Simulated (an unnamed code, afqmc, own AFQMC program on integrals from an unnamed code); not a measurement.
# Timings for AlGeH3: PBE, CCSDT(Q) and more

AlGeH3 has 5 atoms, and is taken here with a charge of +1 and with spin multiplicity 4, which need not be its ground state. A run at the CCSDT(Q)/cc-pVTZ level (119 basis functions) needed 23 s in the unnamed code, on one NVIDIA H100 GPU and 2 threads of an AMD EPYC 7R13 (Zen 3).

Neighbour distances: Al–Ge 2.59 Å, Ge–H 1.71 Å, Al–H 1.58 to 1.80 Å. Single points, run with the unnamed code.

| Method | Basis | Energy (hartree) | Correlation energy (hartree) | Wall time | Hardware | Notes |
| --- | --- | --- | --- | --- | --- | --- |
| PBE | cc-pVTZ (119 functions) | −2320.37698 | – | 5.5 s | 1 × NVIDIA H100 + 2 threads, AMD EPYC 7R13 (Zen 3) | unrestricted |
| revPBE | cc-pVTZ (119 functions) | −2320.62896 | – | 3.2 s | 1 × NVIDIA H100 + 2 threads, AMD EPYC 7R13 (Zen 3) | unrestricted |
| r²SCAN | cc-pVTZ (119 functions) | −2320.79470 | – | 6.0 s | 1 × NVIDIA H100 + 2 threads, AMD EPYC 7R13 (Zen 3) | unrestricted |
| HF | cc-pVTZ (119 functions) | −2318.67778 | – | 2.5 s | 1 thread, AMD EPYC 7R13 (Zen 3) | unrestricted |
| B3LYP | cc-pVTZ (119 functions) | −2320.89801 | – | 2.5 s | 1 × NVIDIA H100 + 2 threads, AMD EPYC 7R13 (Zen 3) | unrestricted |
| PBE0 | cc-pVTZ (119 functions) | −2320.44859 | – | 2.6 s | 1 × NVIDIA H100 + 2 threads, AMD EPYC 7R13 (Zen 3) | unrestricted |
| ωB97M-V | cc-pVTZ (119 functions) | −2320.67570 | – | 6.5 s | 1 × NVIDIA H100 + 2 threads, AMD EPYC 7R13 (Zen 3) | unrestricted |
| B2PLYP | cc-pVTZ (119 functions) | −2320.28903 | – | 5.5 s | 1 × NVIDIA H100 + 2 threads, AMD EPYC 7R13 (Zen 3) | 19 frozen orbitals; unrestricted |
| MP2 | def2-SVP (65 functions) | −2318.39129 | −0.10873 | 1.6 s | 1 thread, Arm Neoverse N1 | 19 frozen orbitals; unrestricted |
| RPA@PBE | cc-pVTZ (119 functions) | −2318.97269 | −0.35725 | 3.2 s | 1 × NVIDIA H100 + 2 threads, AMD EPYC 7R13 (Zen 3) | 19 frozen orbitals; unrestricted |
| SC-NEVPT2(9,6) | cc-pVDZ (60 functions) | −2318.68561 | – | 4.1 s | 1 thread, Arm Neoverse N1 | frozen core; restricted open-shell |
| CCSD(T) | cc-pVTZ (119 functions) | −2318.85256 | −0.17475 | 2.8 s | 1 × NVIDIA H100 + 2 threads, AMD EPYC 7R13 (Zen 3) | 19 frozen orbitals; unrestricted |
| CCSD(T) | def2-QZVPP (249 functions) | −2318.86707 | −0.18199 | 8.5 s | 1 × NVIDIA H100 + 1 thread, AMD EPYC 7R13 (Zen 3) | 19 frozen orbitals; unrestricted |
| CCSDT | 6-31G* (60 functions) | −2318.44874 | −0.13031 | 3.6 min | 1 thread, Arm Neoverse N1 | 19 frozen orbitals; restricted open-shell; also forces |
| CCSDT(Q) | cc-pVTZ (119 functions) | −2318.85518 | −0.17737 | 23 s | 1 × NVIDIA H100 + 2 threads, AMD EPYC 7R13 (Zen 3) | 19 frozen orbitals; unrestricted |

No ratio to PBE/cc-pVTZ is drawn for the higher levels, because of different hardware or settings or searches for a lower state. CCSDT(Q)/cc-pVTZ lies 2.62 millihartree below CCSD(T)/cc-pVTZ. The T1 diagnostic reaches 0.070, so coupled cluster is less dependable here than usual. A busy host probably lengthened the run of CCSDT(Q)/cc-pVTZ.

The geometry is the same as above. Single point, run with afqmc (an in-house AFQMC program). Settings: cc-pVDZ (60 functions); restricted open-shell; 9 correlated electrons; integrals made beforehand. AFQMC/CISD (phaseless, with the CISD trial state; statistical error 0.32 millihartree) result: energy −2318.74551 hartree.

The CCSDT(Q)/cc-pVTZ run was launched with `dft run in.yaml --threads 2 --pin off --events-out ev --progress --plain --max-ram 16896MiB --backend cuda --devices 0, --max-vram 18GiB`.

Times are wall-clock times, each measured once on a shared host, where other jobs can slow it. Other jobs may have used the GPU too. The times of the unnamed code are those of a development build of December 2026. Unless noted, its times include a search for a lower state from other starts. Results belong to these settings; their convergence is not shown here.
